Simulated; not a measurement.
# What LDA and CCSD(T) cost for C3H5NO

C3H5NO (SMILES CC(=N)C=O) has 10 atoms, and is taken here as neutral and with spin multiplicity 1. A run at the CCSD(T)/def2-TZVPP level (225 basis functions) needed 2.3 min, on 2 threads of an Intel Xeon 6975P-C (Granite Rapids). Every run below took under five minutes.

Neighbour distances include: C–O 1.20 Å, C–N 1.26 Å, C–C 1.49 to 1.52 Å, N–H 1.03 Å. Single points, run with an electronic-structure code. Each run used 2 threads of an Intel Xeon 6975P-C (Granite Rapids).

| Method | Basis | Energy (hartree) | Correlation energy (hartree) | HOMO–LUMO gap (eV) | Dipole (D) | Wall time | Notes |
| --- | --- | --- | --- | --- | --- | --- | --- |
| LDA | def2-TZVPP (225 functions) | −245.30082 | – | 2.55 | – | 1.6 s |  |
| BLYP-D4 | def2-TZVPP (225 functions) | −247.31409 | – | 2.76 | – | 2.2 s |  |
| B97M-V | def2-TZVPP (225 functions) | −247.34454 | – | 3.44 | – | 8.0 s |  |
| r²SCAN-D4 | def2-TZVPP (225 functions) | −247.23501 | – | 3.12 | 2.70 | 4.1 s | also forces |
| CAM-B3LYP-D4 | def2-TZVPP (225 functions) | −247.26417 | – | 8.00 | – | 3.7 s |  |
| HSE06-D4 | def2-TZVPP (225 functions) | −247.07693 | – | 4.51 | – | 3.9 s |  |
| PBE0-D4 | def2-TZVPP (225 functions) | −247.09018 | – | 5.31 | – | 2.8 s |  |
| B2PLYP | def2-TZVPP (225 functions) | −247.17791 | – | – | – | 7.0 s | 5 frozen orbitals |
| MP2 | def2-QZVPP (435 functions) | −246.88873 | −0.97948 | – | – | 36 s | 5 frozen orbitals |
| RPA@PBE | def2-TZVPP (225 functions) | −247.29929 | −1.45477 | – | – | 5.5 s | 5 frozen orbitals |
| CCSD(T) | def2-TZVPP (225 functions) | −246.88240 | −0.98416 | – | – | 2.3 min | 5 frozen orbitals |

On like hardware and at like settings, B2PLYP/def2-TZVPP took about 4.4 times as long as LDA/def2-TZVPP, RPA@PBE/def2-TZVPP about 3.4 times and CCSD(T)/def2-TZVPP about 87 times. No ratio to LDA/def2-TZVPP is drawn for r²SCAN-D4/def2-TZVPP or MP2/def2-QZVPP, since the runs differ in settings.

The CCSD(T)/def2-TZVPP run was launched with `dft run in.yaml --threads 2 --pin off --events-out ev --progress --plain --max-ram 4352MiB`.

Times are wall-clock times, each measured once on a host shared with other jobs, which makes it rough. The times of the program are those of a development build of December 2026. Unless noted, its times include a search for a lower state from other starts. The results hold for the settings shown, and need not be converged.
